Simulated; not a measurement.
# Timings for Ta3Ir: PBE and r²SCAN

The system is a crystal of composition Ta3Ir. A relaxation of cell and atoms at the r²SCAN level (4 atoms, 12×12×12 k mesh) finished in 1.8 min, on 1 thread of an Arm Neoverse V1. Every run below took under five minutes.

Starting cell: 4 atoms, space group Fm-3m, edges of 4.584 Å, angles of 60°, 17.03 Å³ per atom. Relaxations of cell and atoms, computed with an electronic-structure code. Settings: a 12×12×12 k mesh; no spin polarisation. Hardware for each run: 1 thread of an Arm Neoverse V1.

| Method | Basis | Relaxed volume (Å³/atom) | Gap (eV) | Wall time |
| --- | --- | --- | --- | --- |
| PBE | PAW, 420 eV | 17.00 | none | 37 s |
| r²SCAN | PAW, 500 eV | 16.71 | none | 1.8 min |

No cost ratio is given, since the runs differ in settings.

The r²SCAN run was launched with `dft run input.yaml --threads 1 --pin off --max-ram 2560MiB --backend cpu --events-out ev --progress --plain --runs-dir out`.

Times are wall-clock times, each measured once on a shared host, where other jobs can slow it. The times of the program are those of a development build of December 2026. Results belong to these settings; their convergence is not shown here.
